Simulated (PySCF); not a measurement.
# GdH6O3 at 4 levels of theory: results, times and hardware

GdH6O3 has 10 atoms, and is taken here with a charge of +3 and with spin multiplicity 1. A run at the PBE0 level (105 basis functions) finished in 4.4 s in PySCF, on 2 threads of an Arm Neoverse V2, building on an earlier run. Every run below took under ten seconds.

Neighbour distances: Gd–O 2.29 Å, O–H 1.00 Å. Single points with forces, computed with PySCF 2.14.0. Settings: Gd lcecp-1-SVP with ECP53, O def2-SVP, H def2-SVP (105 functions); density fitting; 7 f electrons in the core, outside the multiplicity; started from an earlier run. Each run used 2 threads of an Arm Neoverse V2.

| Method | Energy (hartree) | HOMO–LUMO gap (eV) | Wall time |
| --- | --- | --- | --- |
| BP86 | −263.99807 | 5.69 | 4.7 s |
| PBE | −263.70433 | 5.44 | 4.7 s |
| r²SCAN | −263.84195 | 6.42 | 7.2 s |
| PBE0 | −263.69325 | 8.16 | 4.4 s |

No ratio to PBE is drawn for r²SCAN or PBE0, because of a start from an earlier run.

The PBE0 run was launched with `OMP_NUM_THREADS=2 python run.py`.

Each time is the wall time of a single run on a shared host, where other jobs can slow it. Results belong to these settings; their convergence is not shown here.
